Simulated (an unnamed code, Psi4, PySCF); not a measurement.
# The cost of calculations on SO2F2

SO2F2 (SMILES O=S(=O)(F)F) has 5 atoms, and is taken here as neutral and with spin multiplicity 1.

Neighbour distances: S–F 1.57 Å, S–O 1.42 Å. Single points, computed with the unnamed code. Settings: def2-SVP (74 functions). Hardware for each run: 1 thread of an Intel Xeon Platinum 8259CL (Cascade Lake).

| Method | Energy (hartree) | Correlation energy (hartree) | Wall time | Notes |
| --- | --- | --- | --- | --- |
| BLYP | −747.81349 | – | 1.3 s |  |
| PBE | −747.35610 | – | 1.2 s |  |
| r²SCAN | −747.67346 | – | 3.3 s |  |
| HF | −745.60263 | – | 1.0 s |  |
| B3LYP | −747.84679 | – | 2.1 s |  |
| PBE0-D4 | −747.36813 | – | 1.7 s |  |
| ωB97M-V | −747.73755 | – | 11 s |  |
| B2PLYP | −747.43137 | – | 2.8 s | 9 frozen orbitals |
| MP2 | −746.49392 | −0.89129 | 1.4 s | 9 frozen orbitals |
| RPA@PBE | −746.82320 | −1.28341 | 2.2 s | 9 frozen orbitals |
| CCSD(T) | −746.51642 | −0.91379 | 4.5 s | 9 frozen orbitals |

With matching settings and hardware, B2PLYP took about 2.1 times as long as BLYP, MP2 about 1.1 times and RPA@PBE about 1.7 times. No ratio to BLYP is drawn for ωB97M-V or CCSD(T), because of different settings or possibly different loads on the hosts. MP2 gives 98 % of the correlation energy of CCSD(T).

Another geometry was used too. Neighbour distances: S–F 1.54 Å, S–O 1.40 Å. Single points, computed with Psi4 1.11. Settings: 6-311+G** (118 functions).

| Method | Energy (hartree) | Correlation energy (hartree) | HOMO–LUMO gap (eV) | Dipole (D) | Notes |
| --- | --- | --- | --- | --- | --- |
| PBE | −747.87112 | – | 7.24 | 0.91 | also forces |
| r²SCAN | −748.19556 | – | 8.12 | 0.94 |  |
| HF | −746.13019 | – | 16.92 | 1.09 | also forces |
| PBE0 | −747.87906 | – | 10.08 | 0.94 |  |
| DSD-PBEP86 | −747.49204 | – | – | – | 9 frozen orbitals; density fitting for correlation |
| MP2 | −747.09151 | −0.96132 | – | – | 9 frozen orbitals |
| MP3 | −747.06462 | −0.93443 | – | – | 9 frozen orbitals |
| CCSD | −747.08306 | −0.95287 | – | – | 9 frozen orbitals |

MP2 gives 101 % of the correlation energy of CCSD.

Neighbour distances at the start: S–F 1.61 Å, S–O 1.45 Å. Geometry optimisations, run with the unnamed code.

| Method | Basis | Energy (hartree) | Dipole (D) | Wall time | Hardware | Notes |
| --- | --- | --- | --- | --- | --- | --- |
| PBE-D4 | def2-SVP (74 functions) | −747.36275 | 0.60 | 5.1 s | 2 threads, Intel Xeon Platinum 8175M (Skylake) |  |
| r²SCAN-D4 | def2-TZVPP (166 functions) | −748.32389 | 1.05 | 16 s | 4 threads, Intel Xeon at 2.7 GHz |  |
| PBE0-D4 | def2-TZVPP (166 functions) | −748.01260 | 1.14 | 21 s | 2 threads, Intel Xeon Platinum 8175M (Skylake) |  |
| B2PLYP | def2-TZVPP (166 functions) | −748.16836 | – | 65 s | 4 threads, Intel Xeon at 2.7 GHz | 9 frozen orbitals |

No ratio to PBE-D4/def2-SVP is drawn for r²SCAN-D4/def2-TZVPP, PBE0-D4/def2-TZVPP or B2PLYP/def2-TZVPP, since the runs differ in hardware or settings.

Neighbour distances: S–F 1.54 Å, S–O 1.40 Å. Single points, computed with PySCF 2.14.0. Settings: 6-311+G** (118 functions).

| Method | Energy (hartree) | Correlation energy (hartree) | HOMO–LUMO gap (eV) | Dipole (D) | Notes |
| --- | --- | --- | --- | --- | --- |
| PBE | −747.87112 | – | 7.24 | 0.91 |  |
| r²SCAN | −748.19553 | – | 8.12 | 0.94 |  |
| PBE0 | −747.87906 | – | 10.08 | 0.94 |  |
| B2PLYP | −747.97562 | – | – | – | 9 frozen orbitals |
| MP2 | −747.09151 | −0.96132 | – | – | 9 frozen orbitals; also forces |
| CCSD(T) | −747.11582 | −0.98563 | – | – | 9 frozen orbitals |

MP2 gives 98 % of the correlation energy of CCSD(T).

The CCSD(T)/6-311+G** run was launched with `OMP_NUM_THREADS=1 python run.py`.

Each time is the wall time of a single run on a host shared with other jobs, which makes it rough. The times of the unnamed code are those of a development build of December 2026. Unless noted, its times include a search for a lower state from other starts. The results hold for the settings shown, and need not be converged.
